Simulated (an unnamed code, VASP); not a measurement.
AmC at 2 levels of theory: results, times and hardware

The system is a crystal of composition AmC. A run at the r²SCAN level (2 atoms, 12×12×12 k mesh) needed 38 s in the unnamed code, on 2 threads of an Arm Neoverse V1.

Cell: 2 atoms, space group F-43m, edges of 3.874 Å, angles of 60°, 20.56 Å³ per atom. Single point with populations, run with VASP 6.6.1. Settings: plane waves to 600 eV with PAW (Am, C); a 10×10×10 k mesh; noncollinear spin; PBE+U+SOC (U = 4 eV on Am). Result: pressure −1.5 GPa.

Another cell: 2 atoms, space group F-43m, edges of 3.823 Å, angles of 60°, 19.76 Å³ per atom. Single point with forces and stress, run with the unnamed code. Settings: plane waves to 500 eV with PAW; a 12×12×12 k mesh; no spin polarisation. r²SCAN took 38 s on 2 threads of an Arm Neoverse V1. Result: no gap, pressure −10.0 GPa.

The r²SCAN run was launched with:
    dft run input.yaml --threads 2 --pin off --max-ram 3072MiB --backend cpu --events-out ev --progress --plain --runs-dir out

Times are wall-clock times, each measured once on a host shared with other jobs, which makes it rough. The unnamed code was a development build of December 2026, and later builds may differ in speed. Some runs may not have reached the lowest state. The results hold for the settings shown, and need not be converged.
